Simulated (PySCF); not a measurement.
# Timings for C2H6AlS: KT3 and PBE0

C2H6AlS has 10 atoms, and is taken here with a charge of −1 and with spin multiplicity 1. A TDDFT calculation at the PBE0/def2-SVPD level (139 basis functions) took 8.2 s in PySCF, on 1 thread of an Arm Neoverse V1. Every run below took under ten seconds.

Neighbour distances include: Al–S 2.68 Å, C–S 1.65 Å, Al–C 2.06 Å, C–C 1.50 Å. TDDFT calculations with polarisability, computed with PySCF 2.14.0 (with in-house routines). Settings: density fitting.
- KT3 (6-31G*, 76 functions; 1 singlet and 5 triplets; Tamm–Dancoff; continuum solvent, chloroform): 3.6 s on 1 thread of an Intel Xeon Platinum 8488C (Sapphire Rapids); lowest singlet excitation 1.98 eV, HOMO–LUMO gap 1.74 eV
- PBE0 (def2-SVPD, 139 functions; 6 singlets and 2 triplets): 8.2 s on 1 thread of an Arm Neoverse V1; lowest singlet excitation 1.77 eV, HOMO–LUMO gap 3.36 eV

No ratio is drawn from the two times, since the runs differ in hardware and settings.

Each time is the wall time of a single run on a host shared with other jobs, which makes it rough. Results belong to these settings; their convergence is not shown here.
